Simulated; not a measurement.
# What r²SCAN and CCSD(T) cost for C5H6FNS

C5H6FNS (SMILES Cc1ncc(CF)s1) has 14 atoms, and is taken here as neutral and with spin multiplicity 1. A run at the CCSD(T)/def2-SVP level (146 basis functions) needed 38 s, on 4 threads of an Arm Neoverse V1. Every run below took under a minute.

Neighbour distances include: C–S 1.74 to 1.77 Å, C–F 1.38 Å, C–N 1.30 to 1.37 Å, C–C 1.37 to 1.50 Å. Single points, run with an electronic-structure code. Each one ran with 4 threads of an Arm Neoverse V1.

| Method | Basis | Energy (hartree) | Correlation energy (hartree) | Wall time | Notes |
| --- | --- | --- | --- | --- | --- |
| MP2 | def2-TZVPP (343 functions) | −745.81203 | −1.43250 | 11 s | 12 frozen orbitals |
| CCSD(T) | def2-SVP (146 functions) | −745.07809 | −1.23981 | 38 s | 12 frozen orbitals |

No ratio is drawn from the two times, since the runs differ in settings.

Another geometry was used too. Neighbour distances include: C–S 1.73 to 1.77 Å, C–F 1.37 Å, C–N 1.28 to 1.35 Å, C–C 1.36 to 1.49 Å. Single point, run with an electronic-structure code. Settings: def2-SVP (146 functions); no search from other starts. r²SCAN-D4 took 2.0 s on 4 threads of an Arm Neoverse V1. Result: energy −746.32316 hartree.

The CCSD(T)/def2-SVP run was launched with `dft run input.yaml --threads 4 --pin off --max-ram 7830MiB --events-out events.jsonl --progress --plain --runs-dir runs`.

Each time is the wall time of a single run on a shared host, where other jobs can slow it. The times of the program are those of a development build of December 2026. Unless noted, its times include a search for a lower state from other starts. The results hold for the settings shown, and need not be converged.
